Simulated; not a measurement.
# C4H5FN: results and run times by method

C4H5FN (SMILES C#[N+]CC(=C)F) has 11 atoms, and is taken here with a charge of +1 and with spin multiplicity 1. A run at the CCSD(T)/def2-SVP level (109 basis functions) finished in 15 s, on 2 threads of an Arm Neoverse V1.

Neighbour distances: C–F 1.34 Å, C–N 1.16 to 1.44 Å, C–C 1.34 to 1.51 Å, C–H 1.10 to 1.11 Å. Single points, computed with an electronic-structure code. Hardware for each run: 2 threads of an Arm Neoverse V1.

| Method | Basis | Energy (hartree) | Correlation energy (hartree) | Wall time | Notes |
| --- | --- | --- | --- | --- | --- |
| MP2 | def2-TZVPP (256 functions) | −309.12892 | −1.06235 | 8.4 s | 6 frozen orbitals |
| CCSD(T) | def2-SVP (109 functions) | −308.63660 | −0.93112 | 15 s | 6 frozen orbitals |

No ratio is drawn from the two times, since the runs differ in settings.

Another geometry was used too. Neighbour distances: C–F 1.34 Å, C–N 1.14 to 1.37 Å, C–C 1.31 to 1.53 Å, C–H 1.06 to 1.10 Å. Single point, run with an electronic-structure code. Settings: def2-SVP (109 functions); no search from other starts. r²SCAN-D4 took 2.1 s on 2 threads of an Arm Neoverse V1. Result: energy −309.26715 hartree.

The CCSD(T)/def2-SVP run was launched with `dft run input.yaml --threads 2 --pin off --max-ram 4350MiB --events-out events.jsonl --progress --plain --runs-dir runs`.

Each time is the wall time of a single run on a shared host, where other jobs can slow it. The program was a development build of December 2026, and later builds may differ in speed. Unless noted, its times include a search for a lower state from other starts. The results hold for the settings shown, and need not be converged.
